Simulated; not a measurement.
# Timings for K8YTa7O23: PBEsol and HSE06

The system is a supercell of composition K8YTa7O23. A run at the HSE06 level (39 atoms, 1×1×1 shifted k mesh) took 34 s, on 8 threads of an Intel Xeon 6975P-C (Granite Rapids).

Starting cell: 39 atoms, edges of 7.971 Å, angles of 90°, 12.99 Å³ per atom. Relaxation of the atoms, run with an electronic-structure code. Further output: populations. Settings: plane waves to 420 eV with PAW; a 1×1×1 shifted k mesh; no spin polarisation; symmetry off. PBEsol took 16 s on 8 threads of an Intel Xeon 6975P-C (Granite Rapids). Result: gap 2.68 eV.

Cell: 39 atoms, edges of 7.971 Å, angles of 90°, 12.99 Å³ per atom. Its atoms' positions may differ from those above. Single point with forces, populations, fields on a grid and analysis of states, computed with an electronic-structure code. Settings: plane waves to 420 eV with PAW; a 1×1×1 shifted k mesh; no spin polarisation; symmetry off. HSE06 took 34 s on 8 threads of an Intel Xeon 6975P-C (Granite Rapids). Result: gap 4.17 eV, largest force 0.550 eV/Å.

The forces show that the atoms are well away from equilibrium.

The HSE06 run was launched with `dft run in.yaml --threads 8 --pin off --max-ram 13300MiB --runs-dir r --events-out ev --progress --plain`.

Each time is the wall time of a single run on a host shared with other jobs, which makes it rough. The program was a development build of December 2026, and later builds may differ in speed. Gaps lie between the cell's highest filled and lowest empty level on the k mesh. The 1×1×1 mesh is coarse, and a denser one would cost more. Results belong to these settings; their convergence is not shown here.
